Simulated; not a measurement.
NHSeOF at 2 levels of theory: results, times and hardware

NHSeOF (SMILES O=[NH+][Se]F) has 5 atoms, and is taken here with a charge of +1 and with spin multiplicity 3, which need not be its ground state. A run at the PBE0/def2-TZVPD level (183 basis functions) needed 22 s, on 2 threads of an Arm Neoverse V1. Every run below took under a minute.

Neighbour distances: Se–F 1.75 Å, N–Se 1.89 Å, N–O 1.18 Å, N–H 1.05 Å. Single point, run with an electronic-structure code. Settings: def2-TZVPD (183 functions); unrestricted. PBE0 took 22 s on 2 threads of an Arm Neoverse V1. Result: energy −2631.07013 hartree.

Another geometry was used too. Neighbour distances: Se–F 1.74 Å, N–Se 1.79 Å, N–O 1.19 Å, N–H 1.05 Å. Single point, run with an electronic-structure code. Settings: def2-SVP (79 functions); unrestricted; no search from other starts. r²SCAN-D4 took 4.2 s on 2 threads of an Arm Neoverse V1. Result: energy −2630.88729 hartree.

The PBE0/def2-TZVPD run was launched with:
    dft run input.yaml --threads 2 --pin off --max-ram 4350MiB --events-out events.jsonl --progress --plain --runs-dir runs

Each time is the wall time of a single run on a host shared with other jobs, which makes it rough. The times of the program are those of a development build of December 2026. Unless noted, its times include a search for a lower state from other starts. The results hold for the settings shown, and need not be converged.
